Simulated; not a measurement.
# Ti2O3: results and run times by method

Ti2O3 has 5 atoms, and is taken here as neutral and with spin multiplicity 5, which need not be its ground state. A run at the MP2/def2-TZVP level (183 basis functions) finished in 13 s, on 4 threads of an Intel Xeon Platinum 8259CL (Cascade Lake), building on an earlier run. Every run below took under a minute.

Neighbour distances: Ti–Ti 2.69 Å, Ti–O 1.78 to 1.89 Å. Single points, computed with an electronic-structure code. Settings: def2-TZVP (183 functions); unrestricted; no search from other starts; started from an earlier run. Each one ran with 4 threads of an Intel Xeon Platinum 8259CL (Cascade Lake).

| Method | Energy (hartree) | Correlation energy (hartree) | Wall time | Notes |
| --- | --- | --- | --- | --- |
| PBE-D4 | −1924.13387 | – | 9.5 s |  |
| r²SCAN-D4 | −1924.63486 | – | 19 s |  |
| HF | −1921.65521 | – | 15 s |  |
| PBE0-D4 | −1924.14076 | – | 18 s |  |
| PBE-QIDH | −1923.82958 | – | 16 s | 13 frozen orbitals |
| MP2 | −1922.94756 | −1.29231 | 13 s | 13 frozen orbitals |

No ratio to PBE-D4 is drawn for the higher levels, because of a start from an earlier run.

The MP2 run was launched with `dft run in.yaml --threads 4 --pin off --events-out ev --progress --plain --max-ram 4787MiB`.

Times are wall-clock times, each measured once on a shared host, where other jobs can slow it. The program was a development build of December 2026, and later builds may differ in speed. Results belong to these settings; their convergence is not shown here.
